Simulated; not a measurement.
# Timings for Hf8TiO16: PBE, r²SCAN and more

The system is a supercell of composition Hf8TiO16 with a charge of +1 per cell. A run at the r²SCAN level (25 atoms, 1×1×1 shifted k mesh) took 12 s, on one NVIDIA H100 GPU and 2 threads of an AMD EPYC 7R13 (Zen 3). Every run below took under a minute.

Cell: 25 atoms, edges of 7.471, 6.784 and 7.336 Å, angles of 63.8°, 65.7° and 61.7°, 11.36 Å³ per atom. Single points with forces, computed with an electronic-structure code. Settings: a 1×1×1 shifted k mesh; spin-polarised; total moment held. Each run used one NVIDIA H100 GPU and 2 threads of an AMD EPYC 7R13 (Zen 3).

| Method | Basis | Gap (eV) | Largest force (eV/Å) | Net moment (μB) | Wall time |
| --- | --- | --- | --- | --- | --- |
| LDA | PAW (an earlier set), 420 eV | 0.54 | – | 1.00 | 6.8 s |
| PBE | PAW (an earlier set), 550 eV | 0.87 | 0.021 | 1.00 | 5.7 s |
| r²SCAN | PAW (an earlier set), 500 eV | 1.30 | 0.252 | 1.00 | 12 s |

No ratio to PBE is drawn for r²SCAN, since the runs differ in settings.

Each time is the wall time of a single run on a shared host, where other jobs can slow it. Other jobs may have used the GPU too. The program was a development build of December 2026, and later builds may differ in speed. With spin, its times can include a search for a lower state. Gaps lie between the cell's highest filled and lowest empty level on the k mesh. The 1×1×1 mesh is coarse, and a denser one would cost more. Some runs may not have reached the lowest state. The results hold for the settings shown, and need not be converged.
